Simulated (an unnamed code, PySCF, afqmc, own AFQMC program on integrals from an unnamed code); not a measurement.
# HO: results and run times by method

HO has 2 atoms, and is taken here with a charge of +1 and with spin multiplicity 1. A run at the full CI/aug-cc-pVTZ level (69 basis functions) finished in 21 min in the unnamed code, on one NVIDIA H100 GPU and 5 threads of an AMD EPYC 7R13 (Zen 3).

Neighbour distances: O–H 1.04 Å. The geometry need not be a minimum. Single points, computed with the unnamed code.

| Method | Basis | Energy (hartree) | Correlation energy (hartree) | Wall time | Hardware | Notes |
| --- | --- | --- | --- | --- | --- | --- |
| PBE | aug-cc-pVTZ (69 functions) | −75.16932 | – | 1.9 s | 1 thread, AMD EPYC 7R13 (Zen 3) | unrestricted |
| B97M-V | aug-cc-pVTZ (69 functions) | −75.22563 | – | 6.5 s | 1 thread, AMD EPYC 7R13 (Zen 3) | unrestricted |
| r²SCAN | aug-cc-pVTZ (69 functions) | −75.22279 | – | 4.8 s | 1 thread, AMD EPYC 7R13 (Zen 3) | unrestricted |
| HF | aug-cc-pVTZ (69 functions) | −74.96293 | – | 0.24 s | 1 thread, AMD EPYC 7R13 (Zen 3) | unrestricted |
| B3LYP | aug-cc-pVTZ (69 functions) | −75.25295 | – | 1.4 s | 1 thread, AMD EPYC 7R13 (Zen 3) | unrestricted |
| PBE0 | aug-cc-pVTZ (69 functions) | −75.17686 | – | 1.0 s | 1 thread, AMD EPYC 7R13 (Zen 3) | unrestricted |
| ωB97M-V | aug-cc-pVTZ (69 functions) | −75.22460 | – | 4.4 s | 1 thread, AMD EPYC 7R13 (Zen 3) | unrestricted |
| B2PLYP | aug-cc-pVTZ (69 functions) | −75.20730 | – | 1.8 s | 1 thread, AMD EPYC 7R13 (Zen 3) | 1 frozen orbital; unrestricted |
| MP2 | aug-cc-pVDZ (32 functions) | −75.05403 | −0.11111 | 0.30 s | 1 thread, Arm Neoverse V1 | 1 frozen orbital; unrestricted; also forces |
| RPA@PBE | aug-cc-pVTZ (69 functions) | −75.24291 | −0.28785 | 2.6 s | 1 thread, AMD EPYC 7R13 (Zen 3) | 1 frozen orbital; unrestricted |
| MRCISD+Q(2,2) | aug-cc-pVTZ (69 functions) | −75.08962 | – | 1.6 s | 1 × NVIDIA H100 + 5 threads, AMD EPYC 7R13 (Zen 3) | frozen core |
| CCSD(T) | aug-cc-pVTZ (69 functions) | −75.07870 | −0.21286 | 0.75 s | 1 thread, AMD EPYC 7R13 (Zen 3) | 1 frozen orbital |
| full CI | aug-cc-pVTZ (69 functions) | −75.08995 | – | 21 min | 1 × NVIDIA H100 + 5 threads, AMD EPYC 7R13 (Zen 3) | 1 frozen orbital |

No ratio to PBE/aug-cc-pVTZ is drawn for the higher levels, because of different hardware or settings or searches for a lower state. ⟨S²⟩ of the unrestricted determinant reaches 1.01, against 0.00 for a pure spin state.

Another geometry was used too. Neighbour distances: O–H 0.97 Å. Single points, run with PySCF 2.14.0. Settings: 6-31G* (16 functions). Each one ran with 1 thread of an Arm Neoverse V2.

| Method | Energy (hartree) | Correlation energy (hartree) | HOMO–LUMO gap (eV) | Notes |
| --- | --- | --- | --- | --- |
| B3LYP | −75.13108 | – | 2.35 |  |
| B2PLYP | −75.07157 | – | – | 1 frozen orbital |
| MP2 | −74.93890 | −0.11129 | – | 1 frozen orbital |
| CISD | −74.96658 | −0.13897 | – | 1 frozen orbital |
| CCSD(T) | −74.98394 | −0.15633 | – | 1 frozen orbital |
| CCSDT | −74.99073 | −0.16312 | – | 1 frozen orbital |

No ratio to B3LYP is drawn for the higher levels, because of a very short run. CCSDT lies 6.79 millihartree below CCSD(T).

Neighbour distances at the start: O–H 1.03 Å. Geometry optimisations, run with the unnamed code.

| Method | Basis | Energy (hartree) | Correlation energy (hartree) | Wall time | Hardware | Notes |
| --- | --- | --- | --- | --- | --- | --- |
| PBE-D4 | def2-TZVPP (45 functions) | −75.08565 | – | 3.2 s | 1 thread, Intel Xeon at 2.5 GHz (Skylake/Cascade Lake) |  |
| r²SCAN-D4 | def2-TZVPP (45 functions) | −75.12576 | – | 5.2 s | 1 thread, Intel Xeon at 2.5 GHz (Skylake/Cascade Lake) |  |
| B3LYP-D4 | def2-TZVPP (45 functions) | −75.17430 | – | 2.8 s | 1 thread, Intel Xeon at 2.5 GHz (Skylake/Cascade Lake) |  |
| B2PLYP | def2-TZVPP (45 functions) | −75.12961 | – | 6.5 s | 1 thread, Intel Xeon at 2.5 GHz (Skylake/Cascade Lake) | 1 frozen orbital |
| MP2 | def2-TZVPP (45 functions) | −75.03374 | −0.16455 | 4.4 s | 1 thread, Intel Xeon at 2.5 GHz (Skylake/Cascade Lake) | 1 frozen orbital |
| CCSD(T) | cc-pV(T+d)Z | −75.07609 | −0.21047 | 9.6 s | 2 threads, Intel Xeon at 2.5 GHz (Skylake/Cascade Lake) | 1 frozen orbital |

No ratio to PBE-D4/def2-TZVPP is drawn for the higher levels, because of different hardware or settings or possibly different numbers of steps.

Neighbour distances: O–H 1.04 Å. The geometry need not be a minimum. Single points, computed with afqmc (an in-house AFQMC program). Settings: 6 correlated electrons; integrals made beforehand.

| Method | Basis | Energy (hartree) | Hardware | Notes |
| --- | --- | --- | --- | --- |
| AFQMC/CISD | cc-pVTZ (44 functions) | −75.08110 | 1 thread, Arm Neoverse V2 | phaseless, with the CISD trial state; statistical error 0.77 millihartree |
| AFQMC/HF | cc-pVDZ (19 functions) | −75.02924 | 1 × NVIDIA H100 + 2 threads, AMD EPYC 7R13 (Zen 3) | phaseless, with the HF trial state; statistical error 0.75 millihartree |

The full CI/aug-cc-pVTZ run was launched with `dft run in.yaml --threads 5 --pin off --events-out ev --progress --plain --max-ram 82944MiB --backend cuda --devices 0, --max-vram 75GiB`.

Times are wall-clock times, each measured once on a shared host, where other jobs can slow it. Other jobs may have used the GPU too. The times of the unnamed code are those of a development build of December 2026. Unless noted, its times include a search for a lower state from other starts. The results hold for the settings shown, and need not be converged.
